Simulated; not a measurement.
# The cost of calculations on C2H6BFS

C2H6BFS (SMILES BCSCF) has 11 atoms, and is taken here as neutral and with spin multiplicity 1. A run at the CCSD(T)/def2-TZVPP level (250 basis functions) finished in 2.0 min, on 4 threads of an Arm Neoverse V2.

Neighbour distances include: C–S 1.78 to 1.80 Å, C–F 1.38 Å, B–C 1.55 Å, C–H 1.09 to 1.10 Å. Single points, computed with an electronic-structure code. Hardware for each run: 4 threads of an Arm Neoverse V2.

| Method | Basis | Energy (hartree) | Correlation energy (hartree) | HOMO–LUMO gap (eV) | Dipole (D) | Wall time | Notes |
| --- | --- | --- | --- | --- | --- | --- | --- |
| PBE-D4 | def2-TZVPP (250 functions) | −602.35238 | – | 3.05 | 1.60 | 1.9 s | also forces |
| r²SCAN-D4 | def2-TZVPP (250 functions) | −602.63184 | – | 3.72 | 1.67 | 3.5 s | also forces |
| B3LYP-D4 | def2-TZVPP (250 functions) | −602.80887 | – | 4.84 | 1.66 | 3.6 s | also forces |
| PBE0-D4 | def2-TZVPP (250 functions) | −602.40448 | – | 5.32 | – | 2.2 s |  |
| ωB97X-V | def2-TZVPP (250 functions) | −602.64799 | – | 9.92 | – | 5.5 s |  |
| B2PLYP | def2-TZVPP (250 functions) | −602.48371 | – | – | – | 4.2 s | 9 frozen orbitals |
| MP2 | def2-QZVPP (478 functions) | −601.90307 | −0.93652 | – | – | 18 s | 9 frozen orbitals |
| CCSD(T) | def2-TZVPP (250 functions) | −601.89794 | −0.95215 | – | – | 2.0 min | 9 frozen orbitals |

At the same numerical settings on the same kind of machine, r²SCAN-D4/def2-TZVPP took about 1.8 times as long as PBE-D4/def2-TZVPP, and B3LYP-D4/def2-TZVPP about 1.8 times. No ratio to PBE-D4/def2-TZVPP is drawn for the other higher levels, since the runs differ in settings.

The CCSD(T)/def2-TZVPP run was launched with `dft run in.yaml --threads 4 --pin off --events-out ev --progress --plain --max-ram 10444MiB`.

Times are wall-clock times, each measured once on a host shared with other jobs, which makes it rough. The program was a development build of December 2026, and later builds may differ in speed. Unless noted, its times include a search for a lower state from other starts. Results belong to these settings; their convergence is not shown here.
